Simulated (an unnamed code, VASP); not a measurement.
# What r²SCAN cost for Ta4N5

The system is a slab of composition Ta4N5. A relaxation of the atoms at the r²SCAN level (9 atoms, 12×12×1 k mesh) needed 7.5 min in the unnamed code, on 1 thread of an Intel Xeon Platinum 8175M (Skylake).

Starting cell: 9 atoms, edges of 3.069, 3.069 and 26.023 Å, angles of 90°, 90° and 120°. Relaxation of the atoms, computed with VASP 6.6.1. Settings: plane waves to 520 eV with PAW (N, Ta_pv); a 12×12×1 k mesh; no spin polarisation; PBE. Result: no gap.

Another structure of this composition, at the start: 9 atoms, edges of 3.109, 3.109 and 25.153 Å, angles of 90°, 90° and 120°. Relaxation of the atoms, run with the unnamed code. Further output: fields on a grid. Settings: plane waves to 500 eV with PAW; a 12×12×1 k mesh; no spin polarisation. r²SCAN took 7.5 min on 1 thread of an Intel Xeon Platinum 8175M (Skylake). Result: no gap.

The r²SCAN run was launched with `dft run input.yaml --threads 1 --pin off --max-ram 2560MiB --backend cpu --events-out ev --progress --plain --runs-dir out`.

Times are wall-clock times, each measured once on a shared host, where other jobs can slow it. The unnamed code was a development build of December 2026, and later builds may differ in speed. Results belong to these settings; their convergence is not shown here.
